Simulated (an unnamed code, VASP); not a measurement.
# How long does HSE06 take for CaSnF4?

The system is a crystal of composition CaSnF4. A run at the HSE06 level (6 atoms, 4×4×4 k mesh) needed 59 s in the unnamed code, on 4 threads of an Arm Neoverse V1.

Cell: 6 atoms, space group P4/mmm, edges of 3.937, 3.937 and 5.689 Å, angles of 90°, 14.70 Å³ per atom. Single points with forces and stress, computed with the unnamed code. Settings: no spin polarisation.

| Method | Basis | k mesh | Gap (eV) | Pressure (GPa) | Largest force (eV/Å) | Wall time | Hardware | Notes |
| --- | --- | --- | --- | --- | --- | --- | --- | --- |
| PBE | PAW, 420 eV | 4×4×4 | 3.43 | 4.3 | 0.001 | 1.4 s | 4 threads, Intel Xeon at 2.7 GHz |  |
| r²SCAN | PAW, 500 eV | 6×6×4 | 3.73 | 1.1 | 0.000 | 4.8 s | 4 threads, Arm Neoverse V1 | also bands on a path |
| HF | PAW, 420 eV | 4×4×4 | 10.75 | 6.1 | 0.051 | 71 s | 4 threads, Arm Neoverse V1 | also bands on a path |
| HSE06 | PAW, 420 eV | 4×4×4 | 4.53 | 2.4 | 0.028 | 59 s | 4 threads, Arm Neoverse V1 | also bands on a path |
| PBE0 | PAW, 420 eV | 4×4×4 | 5.26 | 2.2 | 0.026 | 58 s | 4 threads, Arm Neoverse V1 | also bands on a path and fields on a grid |

No ratio to PBE is drawn for r²SCAN, HSE06 or PBE0, since the runs differ in hardware and settings. The gap is 1.10 eV wider with HSE06 than with PBE.

Starting cell: 6 atoms, space group P4/mmm, edges of 4.005, 4.005 and 5.780 Å, angles of 90°, 15.45 Å³ per atom. Relaxations of cell and atoms, run with VASP 6.6.1. Settings: plane waves to 600 eV with PAW (Ca_sv, F, Sn_d); no spin polarisation.

| Method | k mesh | Relaxed volume (Å³/atom) | Gap (eV) |
| --- | --- | --- | --- |
| PBEsol | 6×6×4 | 14.72 | 3.26 |
| r²SCAN | 5×5×3 | 14.90 | 4.08 |

The HSE06 run was launched with `dft run input.yaml --threads 4 --pin off --max-ram 5529MiB --backend cpu --events-out ev --progress --plain --runs-dir out`.

Times are wall-clock times, each measured once on a shared host, where other jobs can slow it. The unnamed code was a development build of December 2026, and later builds may differ in speed. Gaps are read on the k mesh, which can miss the band edges. The results hold for the settings shown, and need not be converged.
